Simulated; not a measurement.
# C4H7B: results and run times by method

C4H7B (SMILES BC(C)=C=C) has 12 atoms, and is taken here as neutral and with spin multiplicity 1. A run at the CCSD(T)/def2-TZVPP level (253 basis functions) took 1.7 min, on 4 threads of an Arm Neoverse V1. Every run below took under five minutes.

Neighbour distances: C–C 1.30 to 1.51 Å, B–C 1.53 Å, C–H 1.08 to 1.09 Å, B–H 1.19 to 1.20 Å. Single points, run with an electronic-structure code. Each run used 4 threads of an Arm Neoverse V1.

| Method | Basis | Energy (hartree) | Correlation energy (hartree) | HOMO–LUMO gap (eV) | Dipole (D) | Wall time | Notes |
| --- | --- | --- | --- | --- | --- | --- | --- |
| PBE-D4 | def2-TZVPP (253 functions) | −181.22139 | – | 3.79 | 1.38 | 2.1 s | also forces |
| r²SCAN-D4 | def2-TZVPP (253 functions) | −181.36012 | – | 4.27 | 1.32 | 3.8 s | also forces |
| PBE0-D4 | def2-TZVPP (253 functions) | −181.24703 | – | 5.91 | – | 2.2 s |  |
| ωB97M-V | def2-TZVPP (253 functions) | −181.37951 | – | 10.11 | 1.23 | 8.5 s | also forces |
| ωB97X-V | def2-TZVPP (253 functions) | −181.42126 | – | 10.40 | – | 6.5 s |  |
| B2PLYP | def2-TZVPP (253 functions) | −181.30236 | – | – | – | 4.4 s | 5 frozen orbitals |
| MP2 | def2-QZVPP (495 functions) | −181.02545 | −0.79048 | – | – | 19 s | 5 frozen orbitals |
| CCSD(T) | def2-TZVPP (253 functions) | −181.05189 | −0.82499 | – | – | 1.7 min | 5 frozen orbitals |

On like hardware and at like settings, r²SCAN-D4/def2-TZVPP took about 1.8 times as long as PBE-D4/def2-TZVPP, and ωB97M-V/def2-TZVPP about 4.0 times. No ratio to PBE-D4/def2-TZVPP is drawn for the other higher levels, since the runs differ in settings.

The CCSD(T)/def2-TZVPP run was launched with `dft run in.yaml --threads 4 --pin off --events-out ev --progress --plain --max-ram 10444MiB`.

Each time is the wall time of a single run on a host shared with other jobs, which makes it rough. The program was a development build of December 2026, and later builds may differ in speed. Unless noted, its times include a search for a lower state from other starts. The results hold for the settings shown, and need not be converged.
